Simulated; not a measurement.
# C14H10IN3: results and run times by method

C14H10IN3 has 28 atoms, and is taken here with a charge of +1 and with spin multiplicity 2. A run at the PBE0-D4/def2-TZVP level (637 basis functions) took 13 s, on one NVIDIA H100 GPU and 2 threads of an AMD EPYC 7R13 (Zen 3).

Neighbour distances: C–I 2.15 Å, C–N 1.19 to 1.30 Å, C–C 1.40 Å, C–H 1.10 Å. No bond of normal length joins C2N3 and C12H10I, which come within 2.47 Å. Single points, run with an electronic-structure code. Settings: def2-TZVP (637 functions); unrestricted; no search from other starts; density fitting; core potential. Each run used one NVIDIA H100 GPU and 2 threads of an AMD EPYC 7R13 (Zen 3).
- PBE-D4 (started from an earlier run): 9.0 s; energy −1000.47334 hartree
- PBE0-D4: 13 s; energy −1000.50860 hartree
- ωB97X-V (started from an earlier run): 20 s; energy −1001.07381 hartree

No ratio to PBE-D4 is drawn for PBE0-D4 or ωB97X-V, because of different settings or a start from an earlier run.

The PBE0-D4 run was launched with `dft run in.yaml --threads 2 --pin off --events-out ev --progress --plain --max-ram 32768MiB --backend cuda --devices 0, --max-vram 18GiB`.

Times are wall-clock times, each measured once on a host shared with other jobs, which makes it rough. Other jobs may have used the GPU too. The program was a development build of December 2026, and later builds may differ in speed. Results belong to these settings; their convergence is not shown here.
